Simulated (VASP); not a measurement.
Timings for NbI: PBEsol and r²SCAN

The system is a crystal of composition NbI. A run at the r²SCAN level (2 atoms, 9×9×8 k mesh) took 2.8 min in VASP, with 1 MPI rank on an Intel Xeon. Every run below took under ten minutes.

Cell: 2 atoms, space group P4/mmm, edges of 3.683, 3.683 and 4.339 Å, angles of 90°, 29.42 Å³ per atom. Single points with forces and stress, computed with VASP 6.6.1.

Method      Basis                   k mesh  Gap (eV)  Pressure (GPa)  Wall time  Hardware                      Notes
PBEsol+SOC  PAW (I, Nb_sv), 500 eV  6×6×6   –         −14.4           6.0 min    1 MPI rank, AMD EPYC (Zen 5)  noncollinear spin; also populations
r²SCAN      PAW (I, Nb_sv), 550 eV  9×9×8   none      −14.6           2.8 min    1 MPI rank, Intel Xeon        no spin polarisation

No cost ratio is given, since the runs differ in hardware and settings. The time of r²SCAN includes a first step with PBE, which took 37 s.

Each step of the r²SCAN run was launched with:
    mpirun -np 1 vasp_std > vasp.out

Times are wall-clock times, each measured once on a host shared with other jobs, which makes it rough. The results hold for the settings shown, and need not be converged.
